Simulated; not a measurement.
# Timings for C32H18O8: PBE, B3LYP and more

C32H18O8 has 58 atoms, and is taken here with a charge of +1 and with spin multiplicity 2. A run at the B3LYP-D4/def2-SVP level (650 basis functions) finished in 11 s, on one NVIDIA H100 GPU and 2 threads of an AMD EPYC 7R13 (Zen 3), building on an earlier run. Every run below took under a minute.

Neighbour distances: C–O 1.36 to 1.37 Å, C–C 1.38 to 1.44 Å, C–H 1.09 to 1.10 Å. Single points, computed with an electronic-structure code. Settings: def2-SVP (650 functions); unrestricted; no search from other starts; density fitting. Hardware for each run: one NVIDIA H100 GPU and 2 threads of an AMD EPYC 7R13 (Zen 3).
- PBE-D4 (started from an earlier run): 8.5 s; energy −1828.38801 hartree
- B3LYP-D4 (started from an earlier run): 11 s; energy −1830.49756 hartree
- PBE0-D4: 11 s; energy −1828.40769 hartree

No ratio to PBE-D4 is drawn for B3LYP-D4 or PBE0-D4, because of different settings or a start from an earlier run.

Another geometry was used too. Neighbour distances: C–O 1.43 to 1.44 Å, C–C 1.45 to 1.51 Å, C–H 1.15 Å. The geometry need not be a minimum. Single point with forces, computed with an electronic-structure code. Settings: STO-3G (218 functions); unrestricted; no search from other starts. B2PLYP (40 frozen orbitals) took 33 s on one NVIDIA H100 GPU and 2 threads of an AMD EPYC 7R13 (Zen 3). Result: energy −1805.62623 hartree.

⟨S²⟩ of the unrestricted determinant reaches 2.04, against 0.75 for a pure spin state.

The B3LYP-D4/def2-SVP run was launched with `dft run in.yaml --threads 2 --pin off --events-out ev --progress --plain --max-ram 32768MiB --backend cuda --devices 0, --max-vram 18GiB`.

Each time is the wall time of a single run on a shared host, where other jobs can slow it. Other jobs may have used the GPU too. The program was a development build of December 2026, and later builds may differ in speed. Results belong to these settings; their convergence is not shown here.
